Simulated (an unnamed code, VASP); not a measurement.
# K5Ta4NbO15 at 3 levels of theory: results, times and hardware

The system is an interface cell of composition K5Ta4NbO15. A run at the HSE06 level (25 atoms, 4×4×1 k mesh) needed 8.7 s in the unnamed code, on one NVIDIA GB200 GPU and 8 threads of an Arm Neoverse V2.

Cell: 25 atoms, edges of 3.985, 3.985 and 19.928 Å, angles of 90°. Single points with forces, populations and analysis of states, run with the unnamed code. Settings: a 4×4×1 k mesh; no spin polarisation. Hardware for each run: one NVIDIA GB200 GPU and 8 threads of an Arm Neoverse V2.

| Method | Basis | Gap (eV) | Largest force (eV/Å) | Wall time |
| --- | --- | --- | --- | --- |
| r²SCAN | PAW, 500 eV | 2.01 | 0.051 | 2.7 s |
| HSE06 | PAW, 420 eV | 2.91 | 0.119 | 8.7 s |

No cost ratio is given, since the runs differ in settings.

The cell is the same as above. Single point with forces and stress, computed with VASP 6.6.1. Settings: plane waves to 520 eV with PAW (K_sv, Nb_sv, O, Ta_pv); a 5×5×1 k mesh; no spin polarisation; PBEsol with 1 MPI rank on a virtual AMD Turin. Result: gap 1.68 eV, largest force 0.089 eV/Å.

A busy host probably lengthened the run of PBEsol.

The HSE06 run was launched with `dft run in.yaml --threads 8 --pin off --max-ram 118750MiB --runs-dir r --events-out ev --progress --plain --backend cuda --devices 0, --max-vram 170GiB`.

Times are wall-clock times, each measured once on a host shared with other jobs, which makes it rough. Other jobs may have used the GPU too. The times of the unnamed code are those of a development build of December 2026. Gaps lie between the cell's highest filled and lowest empty level on the k mesh. Results belong to these settings; their convergence is not shown here.
